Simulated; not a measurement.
The cost of calculations on C3H6SeSi

C3H6SeSi (SMILES [SiH3]C=C1C[Se]1) has 11 atoms, and is taken here as neutral and with spin multiplicity 1. A run at the CCSD(T)/def2-TZVPP level (267 basis functions) took 82 s, on 4 threads of an AMD EPYC 9B45 (Zen 5). Every run below took under five minutes.

Neighbour distances include: C–Se 1.89 to 1.99 Å, Si–C 1.86 Å, C–C 1.32 to 1.44 Å, Si–H 1.49 Å. Single points, run with an electronic-structure code. Hardware for each run: 4 threads of an AMD EPYC 9B45 (Zen 5).

Method     Basis                       Energy (hartree)  Correlation energy (hartree)  HOMO–LUMO gap (eV)  Dipole (D)  Wall time  Notes
PBE-D4     def2-TZVPP (267 functions)  −2808.31200       –                             3.73                0.69        1.3 s      also forces
r²SCAN-D4  def2-TZVPP (267 functions)  −2808.86415       –                             4.14                0.80        2.1 s      also forces
PBE0-D4    def2-TZVPP (267 functions)  −2808.42746       –                             5.68                –           1.6 s
ωB97M-V    def2-TZVPP (267 functions)  −2808.75247       –                             9.69                0.79        5.5 s      also forces
ωB97X-V    def2-TZVPP (267 functions)  −2808.66650       –                             9.97                –           3.6 s
B2PLYP     def2-TZVPP (267 functions)  −2808.36182       –                             –                   –           2.9 s      17 frozen orbitals
MP2        def2-QZVPP (510 functions)  −2807.15170       −1.22651                      –                   –           12 s       17 frozen orbitals
CCSD(T)    def2-TZVPP (267 functions)  −2806.82720       −0.96330                      –                   –           82 s       17 frozen orbitals

On like hardware and at like settings, r²SCAN-D4/def2-TZVPP took about 1.7 times as long as PBE-D4/def2-TZVPP, and ωB97M-V/def2-TZVPP about 4.2 times. No ratio to PBE-D4/def2-TZVPP is drawn for the other higher levels, since the runs differ in settings.

The CCSD(T)/def2-TZVPP run was launched with:
    dft run in.yaml --threads 4 --pin off --events-out ev --progress --plain --max-ram 10444MiB

Times are wall-clock times, each measured once on a host shared with other jobs, which makes it rough. The program was a development build of December 2026, and later builds may differ in speed. Unless noted, its times include a search for a lower state from other starts. Results belong to these settings; their convergence is not shown here.
